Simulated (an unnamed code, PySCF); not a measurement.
# Timings for C7H5NO: KT3, MP2 and more

C7H5NO (SMILES N#Cc1ccccc1O) has 14 atoms, and is taken here as neutral and with spin multiplicity 1. A run at the MP2/def2-TZVPP level (349 basis functions) needed 13 s in the unnamed code, on 4 threads of an Arm Neoverse V1.

Neighbour distances include: C–O 1.34 Å, C–N 1.15 Å, C–C 1.38 to 1.42 Å, O–H 0.97 Å. NMR calculations, run with PySCF 2.14.0 (with in-house routines). Settings: pcSseg-2 (394 functions); density fitting. Hardware for each run: 2 threads of an Intel Xeon 6975P-C (Granite Rapids).

| Method | Mean C shielding (ppm) | Mean H shielding (ppm) | HOMO–LUMO gap (eV) | Notes |
| --- | --- | --- | --- | --- |
| KT3 | 59.9 | 24.67 | 3.83 |  |
| B97-2 | 53.5 | 24.46 | 5.36 |  |
| PBE0 | 51.4 | 24.29 | 5.63 | also field gradients |
| ωB97X-D | 50.0 | 24.39 | 9.05 |  |

On like hardware and at like settings, ωB97X-D took about as long as KT3. No ratio to KT3 is drawn for PBE0, since the runs differ in settings.

Another geometry was used too. Neighbour distances include: C–O 1.35 Å, C–N 1.16 Å, C–C 1.39 to 1.43 Å, O–H 0.97 Å. Single points, run with the unnamed code. Hardware for each run: 4 threads of an Arm Neoverse V1.

| Method | Basis | Energy (hartree) | Correlation energy (hartree) | Wall time | Notes |
| --- | --- | --- | --- | --- | --- |
| MP2 | def2-TZVPP (349 functions) | −398.94996 | −1.50655 | 13 s | 9 frozen orbitals |
| CCSD(T) | def2-SVP (151 functions) | −398.31764 | −1.32390 | 52 s | 9 frozen orbitals |

No ratio is drawn from the two times, since the runs differ in settings.

Another geometry was used too. Neighbour distances include: C–O 1.35 Å, C–N 1.15 Å, C–C 1.38 to 1.41 Å, O–H 0.97 Å. Single point, run with the unnamed code. Settings: def2-SVP (151 functions); no search from other starts. r²SCAN-D4 took 2.3 s on 4 threads of an Arm Neoverse V1. Result: energy −399.19990 hartree.

The MP2/def2-TZVPP run was launched with `dft run input.yaml --threads 4 --pin off --max-ram 7830MiB --events-out events.jsonl --progress --plain --runs-dir runs`.

Each time is the wall time of a single run on a shared host, where other jobs can slow it. The times of the unnamed code are those of a development build of December 2026. Unless noted, its times include a search for a lower state from other starts. Results belong to these settings; their convergence is not shown here.
